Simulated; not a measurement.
# The cost of calculations on C3H8MgSn

C3H8MgSn has 13 atoms, and is taken here as neutral and with spin multiplicity 1. A run at the CCSD(T)/def2-SVP level (126 basis functions) needed 72 s, on 2 threads of an Intel Xeon at 2.5 GHz (Skylake/Cascade Lake). Every run below took under five minutes.

Neighbour distances include: Mg–Sn 2.77 Å, Sn–C 2.27 to 2.46 Å, Mg–C 2.43 Å, C–C 1.46 to 1.51 Å. Single points, run with an electronic-structure code. Settings: core potential. Each one ran with 2 threads of an Intel Xeon at 2.5 GHz (Skylake/Cascade Lake).
- MP2 (def2-TZVPP, 287 functions; 8 frozen orbitals): 42 s; energy −532.28227 hartree, correlation energy −1.07914 hartree
- CCSD(T) (def2-SVP, 126 functions; 8 frozen orbitals): 72 s; energy −531.67191 hartree, correlation energy −0.67787 hartree

No ratio is drawn from the two times, since the runs differ in settings.

The CCSD(T)/def2-SVP run was launched with `dft run input.yaml --threads 2 --pin off --max-ram 4350MiB --events-out events.jsonl --progress --plain --runs-dir runs`.

Each time is the wall time of a single run on a host shared with other jobs, which makes it rough. The times of the program are those of a development build of December 2026. Unless noted, its times include a search for a lower state from other starts. Results belong to these settings; their convergence is not shown here.
